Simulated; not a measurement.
# The cost of calculations on NaSiNH3Br

NaSiNH3Br has 7 atoms, and is taken here as neutral and with spin multiplicity 1. A run at the r²SCAN-D4/def2-SVP level (94 basis functions) needed 4.5 s, on 1 thread of an Arm Neoverse V1. Every run below took under ten seconds.

Neighbour distances include: Si–Br 2.53 Å, Na–Br 2.75 Å, Na–Si 2.70 Å, Si–N 1.75 Å. Single points, computed with an electronic-structure code. Each one ran with 1 thread of an Arm Neoverse V1.
- r²SCAN-D4 (def2-SVP, 94 functions; no search from other starts): 4.5 s; energy −3081.97074 hartree
- HF (STO-3G, 44 functions): 0.28 s; energy −3045.65777 hartree

No ratio is drawn from the two times, since the runs differ in settings.

The r²SCAN-D4/def2-SVP run was launched with `dft run input.yaml --threads 1 --pin off --max-ram 2610MiB --events-out events.jsonl --progress --plain --runs-dir runs`.

Each time is the wall time of a single run on a shared host, where other jobs can slow it. The program was a development build of December 2026, and later builds may differ in speed. Unless noted, its times include a search for a lower state from other starts. Results belong to these settings; their convergence is not shown here.
